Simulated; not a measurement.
# Cd16ZnSe16: results and run times by method

The system is a supercell of composition Cd16ZnSe16 with a charge of +1 per cell. A run at the HSE06 level (33 atoms, 1×1×1 shifted k mesh) needed 61 s, on one NVIDIA H100 GPU and 2 threads of an AMD EPYC 7R13 (Zen 3), building on an earlier run.

Cell: 33 atoms, edges of 8.680, 8.680 and 14.156 Å, angles of 90°, 90° and 120°, 27.99 Å³ per atom. Single points with forces, run with an electronic-structure code. Settings: a 1×1×1 shifted k mesh; spin-polarised; total moment held. Each one ran with one NVIDIA H100 GPU and 2 threads of an AMD EPYC 7R13 (Zen 3).

| Method | Basis | Gap (eV) | Largest force (eV/Å) | Net moment (μB) | Wall time | Notes |
| --- | --- | --- | --- | --- | --- | --- |
| PBE | PAW (an earlier set), 550 eV | 0.34 | 0.010 | 1.00 | 5.4 s |  |
| r²SCAN | PAW (an earlier set), 500 eV | 0.68 | 0.119 | 1.00 | 3.5 s |  |
| HSE06 | PAW (an earlier set), 420 eV | – | 0.122 | – | 61 s | started from an earlier run; also populations, field gradients and analysis of states |

No ratio to PBE is drawn for r²SCAN or HSE06, since the runs differ in settings. At one k point in this cell, the results of HSE06 may be off.

Each time is the wall time of a single run on a host shared with other jobs, which makes it rough. Other jobs may have used the GPU too. The times of the program are those of a development build of December 2026. With spin, its times can include a search for a lower state. Gaps lie between the cell's highest filled and lowest empty level on the k mesh. The 1×1×1 mesh is coarse, and a denser one would cost more. Results belong to these settings; their convergence is not shown here.
